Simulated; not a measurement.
How long does HSE06 take for Ge32Si31?

The system is a supercell of composition Ge32Si31 with a charge of −4 per cell. A run at the HSE06 level (63 atoms, 1×1×1 shifted k mesh) took 21 s, on one NVIDIA GB200 GPU and 8 threads of an Arm Neoverse V2. Every run below took under a minute.

Cell: 63 atoms, edges of 11.079 Å, angles of 90°, 21.59 Å³ per atom. Single point with forces, populations and analysis of states, computed with an electronic-structure code. Settings: plane waves to 420 eV with PAW; a 1×1×1 shifted k mesh; no spin polarisation; symmetry off. HSE06 took 21 s on one NVIDIA GB200 GPU and 8 threads of an Arm Neoverse V2. Result: largest force 0.166 eV/Å.

At one k point in this cell, the results of HSE06 may be off.

Starting cell: 63 atoms, edges of 11.079 Å, angles of 90°, 21.59 Å³ per atom. Its atoms' positions may differ from those above. Relaxation of the atoms, run with an electronic-structure code. Further output: populations. Settings: plane waves to 420 eV with PAW; a 1×1×1 shifted k mesh; no spin polarisation; symmetry off. PBEsol took 5.0 s on one NVIDIA GB200 GPU and 8 threads of an Arm Neoverse V2. Result: gap 0.59 eV.

The HSE06 run was launched with:
    dft run in.yaml --threads 8 --pin off --max-ram 118750MiB --runs-dir r --events-out ev --progress --plain --backend cuda --devices 0, --max-vram 170GiB

Each time is the wall time of a single run on a shared host, where other jobs can slow it. Other jobs may have used the GPU too. The program was a development build of December 2026, and later builds may differ in speed. Gaps lie between the cell's highest filled and lowest empty level on the k mesh. The results hold for the settings shown, and need not be converged.
